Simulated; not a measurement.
Timings for LaF3: PBE, HSE06 and more

The system is a crystal of composition LaF3. A run at the HSE06 level (8 atoms, 3×3×6 k mesh) needed 27 min, on 1 thread of an Intel Xeon Platinum 8259CL (Cascade Lake).

Cell: 8 atoms, space group P6_3/m, edges of 6.324, 6.324 and 3.904 Å, angles of 90°, 90° and 120°, 16.90 Å³ per atom. Single points, computed with an electronic-structure code. Settings: plane waves to 420 eV with PAW; no spin polarisation. Each run used 1 thread of an Intel Xeon Platinum 8259CL (Cascade Lake).

Method  k mesh  Gap (eV)  Pressure (GPa)  Largest force (eV/Å)  Wall time  Notes
PBE     6×6×6   6.34      –               –                     18 s       started from an earlier run; also analysis of states
PBEsol  6×6×6   6.33      −3.8            0.188                 1.9 min    also forces, stress, bands on a path, DOS, Bader charges and populations
HSE06   3×3×6   9.72      −1.9            0.134                 27 min     also forces, stress, bands on a path, DOS, populations and fields on a grid

No ratio to PBE is drawn for HSE06, since the runs differ in settings.

The HSE06 run was launched with:
    dft run input.yaml --threads 1 --pin off --max-ram 2560MiB --backend cpu --events-out ev --progress --plain --runs-dir out

Times are wall-clock times, each measured once on a shared host, where other jobs can slow it. The program was a development build of December 2026, and later builds may differ in speed. Gaps are read on the k mesh, which can miss the band edges. Results belong to these settings; their convergence is not shown here.
